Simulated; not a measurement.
LiCoO2: results and run times by method

LiCoO2 has 4 atoms, and is taken here with a charge of +1 and with spin multiplicity 2. A run at the PBE0-D4/def2-TZVP level (121 basis functions) took 31 s, on 4 threads of an Arm Neoverse V2. Every run below took under a minute.

Neighbour distances: Co–O 1.60 Å, Li–Co 2.22 Å, Li–O 1.92 Å. Single points, run with an electronic-structure code. Settings: def2-TZVP (121 functions); unrestricted. Each one ran with 4 threads of an Arm Neoverse V2.

Method     Energy (hartree)  Wall time  Notes
PBE-D4     −1540.15147       1.8 s      no search from other starts; started from an earlier run
r²SCAN-D4  −1540.44509       9.0 s      no search from other starts; started from an earlier run
PBE0-D4    −1540.07914       31 s

No ratio to PBE-D4 is drawn for r²SCAN-D4 or PBE0-D4, because of different settings or a start from an earlier run. ⟨S²⟩ of the unrestricted determinant reaches 1.69, against 0.75 for a pure spin state.

The PBE0-D4 run was launched with:
    dft run in.yaml --threads 4 --pin off --events-out ev --progress --plain --max-ram 3916MiB

Each time is the wall time of a single run on a host shared with other jobs, which makes it rough. The program was a development build of December 2026, and later builds may differ in speed. Unless noted, its times include a search for a lower state from other starts. Results belong to these settings; their convergence is not shown here.
